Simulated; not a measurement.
# BSnGeH2F: results and run times by method

BSnGeH2F (SMILES F[BH][GeH]=[Sn]) has 6 atoms, and is taken here as neutral and with spin multiplicity 1. A run at the CCSD(T)/def2-SVP level (96 basis functions) finished in 59 s, on 1 thread of an AMD EPYC (Zen 3).

Neighbour distances include: Sn–Ge 2.51 Å, B–Ge 2.05 Å, B–F 1.34 Å, Ge–H 1.56 Å. Single points, computed with an electronic-structure code. Settings: core potential. Hardware for each run: 1 thread of an AMD EPYC (Zen 3).

| Method | Basis | Energy (hartree) | Correlation energy (hartree) | HOMO–LUMO gap (eV) | Dipole (D) | Wall time | Notes |
| --- | --- | --- | --- | --- | --- | --- | --- |
| PBE0 | def2-TZVPD (205 functions) | −2416.88626 | – | 2.19 | 2.14 | 28 s | also forces |
| MP2 | def2-TZVPP (188 functions) | −2414.97033 | −0.89340 | – | – | 31 s | 15 frozen orbitals |
| CCSD(T) | def2-SVP (96 functions) | −2414.27722 | −0.62402 | – | – | 59 s | 15 frozen orbitals |

No ratio to PBE0/def2-TZVPD is drawn for MP2/def2-TZVPP or CCSD(T)/def2-SVP, since the runs differ in settings.

Another geometry was used too. Neighbour distances include: Sn–Ge 2.44 Å, B–Ge 1.99 Å, B–F 1.33 Å, Ge–H 1.52 Å. Single point, run with an electronic-structure code. Settings: def2-SVP (96 functions); no search from other starts; core potential. r²SCAN-D4 took 6.3 s on 1 thread of an AMD EPYC (Zen 3). Result: energy −2416.86851 hartree, HOMO–LUMO gap 1.14 eV.

The CCSD(T)/def2-SVP run was launched with `dft run input.yaml --threads 1 --pin off --max-ram 2610MiB --events-out events.jsonl --progress --plain --runs-dir runs`.

Times are wall-clock times, each measured once on a shared host, where other jobs can slow it. The times of the program are those of a development build of December 2026. Unless noted, its times include a search for a lower state from other starts. The results hold for the settings shown, and need not be converged.
